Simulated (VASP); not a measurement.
# The cost of calculations on AgZn3

The system is a crystal of composition AgZn3. A relaxation of cell and atoms at the r²SCAN level (4 atoms, 6×6×6 k mesh) took 8.2 min in VASP, with 1 MPI rank on an Intel Xeon Platinum 8481C (Sapphire Rapids).

Starting cell: 4 atoms, space group Pm-3m, edges of 3.978 Å, angles of 90°, 15.73 Å³ per atom. Relaxations of cell and atoms, computed with VASP 6.6.1. Settings: a 6×6×6 k mesh; no spin polarisation.
- LDA (plane waves to 600 eV with PAW (Ag, Zn)): 2.4 min with 1 MPI rank on an Intel Xeon Platinum 8259CL (Cascade Lake); relaxed volume 14.01 Å³/atom, no gap
- PBEsol-D4 (plane waves to 600 eV with PAW (Ag, Zn)): 47 s with 1 MPI rank on an AMD EPYC 9R45 (Zen 5); relaxed volume 14.24 Å³/atom, no gap
- r²SCAN (plane waves to 550 eV with PAW (Ag, Zn)): 8.2 min with 1 MPI rank on an Intel Xeon Platinum 8481C (Sapphire Rapids); relaxed volume 14.83 Å³/atom, no gap

No ratio to LDA is drawn for r²SCAN, since the runs differ in hardware and settings. The time of r²SCAN includes a first relaxation with PBE, which took 64 s.

Each step of the r²SCAN run was launched with `mpirun -np 1 vasp_std > vasp.out`.

Times are wall-clock times, each measured once on a host shared with other jobs, which makes it rough. The results hold for the settings shown, and need not be converged.
